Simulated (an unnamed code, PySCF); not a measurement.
C3H10OSi: results and run times by method

C3H10OSi (SMILES CCO[SiH2]C) has 15 atoms, and is taken here as neutral and with spin multiplicity 1. A run at the CCSD(T)/def2-TZVPP level (306 basis functions) took 8.5 s in the unnamed code, on one NVIDIA H100 GPU and 2 threads of an AMD EPYC 7R13 (Zen 3).

Neighbour distances include: Si–O 1.64 Å, Si–C 1.86 Å, C–O 1.41 Å, C–C 1.51 Å. Single points, run with the unnamed code. Hardware for each run: one NVIDIA H100 GPU and 2 threads of an AMD EPYC 7R13 (Zen 3).

Method     Basis                       Energy (hartree)  Correlation energy (hartree)  HOMO–LUMO gap (eV)  Dipole (D)  Wall time  Notes
PBE-D4     def2-TZVPP (306 functions)  −484.78349        –                             6.36                0.30        7.0 s      also forces
r²SCAN-D4  def2-TZVPP (306 functions)  −485.04689        –                             7.16                0.34        6.0 s      also forces
PBE0-D4    def2-TZVPP (306 functions)  −484.83869        –                             8.69                –           6.5 s
ωB97M-V    def2-TZVPP (306 functions)  −485.06198        –                             12.60               0.41        8.5 s      also forces
ωB97X-V    def2-TZVPP (306 functions)  −485.08274        –                             13.06               –           7.0 s
B2PLYP     def2-TZVPP (306 functions)  −484.89815        –                             –                   –           7.0 s      9 frozen orbitals
MP2        def2-QZVPP (598 functions)  −484.33533        −0.95498                      –                   –           8.5 s      9 frozen orbitals
CCSD(T)    def2-TZVPP (306 functions)  −484.34584        −0.98441                      –                   –           8.5 s      9 frozen orbitals

No ratio to PBE-D4/def2-TZVPP is drawn for the higher levels, because of different settings or a GPU on a shared host.

Another geometry was used too. Neighbour distances include: Si–O 1.65 Å, Si–C 1.86 Å, C–O 1.41 Å, C–C 1.51 Å. Single points, run with the unnamed code. Settings: def2-TZVPP (306 functions). Hardware for each run: 4 threads of an AMD EPYC 7B13 (Zen 3).

Method     Energy (hartree)  Correlation energy (hartree)  HOMO–LUMO gap (eV)  Wall time  Notes
revPBE-D4  −485.08861        –                             6.44                2.2 s
RPA@PBE    −484.81911        −1.51430                      –                   6.0 s      9 frozen orbitals

On like hardware and at like settings, RPA@PBE took about 2.8 times as long as revPBE-D4.

Another geometry was used too. Neighbour distances include: Si–O 1.67 Å, Si–C 1.86 Å, C–O 1.41 Å, C–C 1.51 Å. NMR calculations, computed with PySCF 2.14.0 (with in-house routines). Settings: density fitting. Each run used 1 thread of an Arm Neoverse V1.

Method  Basis                     Mean C shielding (ppm)  Mean H shielding (ppm)  HOMO–LUMO gap (eV)  Notes
PBE     pcSseg-2 (327 functions)  151.2                   28.92                   6.15
PBE0    pcSseg-1 (142 functions)  158.0                   29.09                   8.88                also field gradients

The CCSD(T)/def2-TZVPP run was launched with:
    dft run in.yaml --threads 2 --pin off --events-out ev --progress --plain --max-ram 32768MiB --backend cuda --devices 0, --max-vram 18GiB

Each time is the wall time of a single run on a shared host, where other jobs can slow it. Other jobs may have used the GPU too. The times of the unnamed code are those of a development build of December 2026. Unless noted, its times include a search for a lower state from other starts. The results hold for the settings shown, and need not be converged.
